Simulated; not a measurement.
# How long does CCSD(T) take for ZrH2S2F2?

ZrH2S2F2 (SMILES [F][Zr]([F])([SH])[SH]) has 7 atoms, and is taken here as neutral and with spin multiplicity 3, which need not be its ground state. A run at the CCSD(T)/def2-SVP level (105 basis functions) finished in 61 s, on 2 threads of a virtual AMD Turin (Zen 5). Every run below took under five minutes.

Neighbour distances: Zr–S 2.63 to 2.64 Å, Zr–F 1.91 Å, S–H 1.35 Å. Single points, run with an electronic-structure code. Settings: unrestricted; core potential. Each run used 2 threads of a virtual AMD Turin (Zen 5).

| Method | Basis | Energy (hartree) | Correlation energy (hartree) | Wall time | Notes |
| --- | --- | --- | --- | --- | --- |
| MP2 | def2-TZVPP (230 functions) | −1043.11862 | −1.17823 | 18 s | 12 frozen orbitals |
| CCSD(T) | def2-SVP (105 functions) | −1042.31447 | −0.91499 | 61 s | 12 frozen orbitals |

No ratio is drawn from the two times, since the runs differ in settings.

Another geometry was used too. Neighbour distances: Zr–S 2.44 Å, Zr–F 1.89 Å, S–H 1.36 Å. Single point, run with an electronic-structure code. Settings: def2-TZVPD (230 functions); unrestricted; core potential. PBE0 took 25 s on 2 threads of a virtual AMD Turin (Zen 5). Result: energy −1044.08901 hartree.

Another geometry was used too. Neighbour distances: Zr–S 2.56 Å, Zr–F 1.90 Å, S–H 1.35 Å. Single point, run with an electronic-structure code. Settings: def2-SVP (105 functions); unrestricted; no search from other starts; core potential. r²SCAN-D4 took 4.2 s on 2 threads of a virtual AMD Turin (Zen 5). Result: energy −1043.93647 hartree.

The CCSD(T)/def2-SVP run was launched with `dft run input.yaml --threads 2 --pin off --max-ram 5220MiB --events-out events.jsonl --progress --plain --runs-dir runs`.

Times are wall-clock times, each measured once on a host shared with other jobs, which makes it rough. The times of the program are those of a development build of December 2026. Unless noted, its times include a search for a lower state from other starts. The results hold for the settings shown, and need not be converged.
